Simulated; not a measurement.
# Timings for C4H12B2: HF and r²SCAN

C4H12B2 (SMILES BCC(B)(C)C) has 18 atoms, and is taken here as neutral and with spin multiplicity 1. A run at the r²SCAN-D4/def2-SVP level (144 basis functions) needed 0.62 s, on 4 threads of an AMD EPYC 9R45 (Zen 5). Every run below took under ten seconds.

Neighbour distances: C–C 1.53 to 1.55 Å, B–C 1.57 to 1.58 Å, C–H 1.09 to 1.10 Å, B–H 1.17 Å. Single points, run with an electronic-structure code. Each one ran with 4 threads of an AMD EPYC 9R45 (Zen 5).

| Method | Basis | Energy (hartree) | Wall time | Notes |
| --- | --- | --- | --- | --- |
| r²SCAN-D4 | def2-SVP (144 functions) | −208.99232 | 0.62 s | no search from other starts |
| HF | STO-3G (42 functions) | −205.33781 | 0.10 s |  |

No ratio is drawn from the two times, since the runs differ in settings.

The r²SCAN-D4/def2-SVP run was launched with `dft run input.yaml --threads 4 --pin off --max-ram 7830MiB --events-out events.jsonl --progress --plain --runs-dir runs`.

Times are wall-clock times, each measured once on a shared host, where other jobs can slow it. The program was a development build of December 2026, and later builds may differ in speed. Unless noted, its times include a search for a lower state from other starts. The results hold for the settings shown, and need not be converged.
